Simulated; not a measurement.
# MoGe: results and run times by method

The system is a crystal of composition MoGe. A run at the r²SCAN level (2 atoms, 18×18×16 k mesh) took 49 s, on 1 thread of an AMD EPYC 9R45 (Zen 5).

Cell: 2 atoms, space group P-6m2, edges of 3.206, 3.206 and 3.606 Å, angles of 90°, 90° and 120°, 16.05 Å³ per atom. Single points with forces, stress, bands on a path, DOS, Bader charges, populations and fields on a grid, run with an electronic-structure code. Settings: an 18×18×16 k mesh; no spin polarisation. Each one ran with 1 thread of an AMD EPYC 9R45 (Zen 5).
- PBE (plane waves to 420 eV with PAW): 27 s; no gap, pressure 0.0 GPa
- r²SCAN (plane waves to 500 eV with PAW): 49 s; no gap, pressure −3.1 GPa

No cost ratio is given, since the runs differ in settings.

The r²SCAN run was launched with `dft run input.yaml --threads 1 --pin off --max-ram 2560MiB --backend cpu --events-out ev --progress --plain --runs-dir out`.

Times are wall-clock times, each measured once on a shared host, where other jobs can slow it. The times of the program are those of a development build of December 2026. The results hold for the settings shown, and need not be converged.
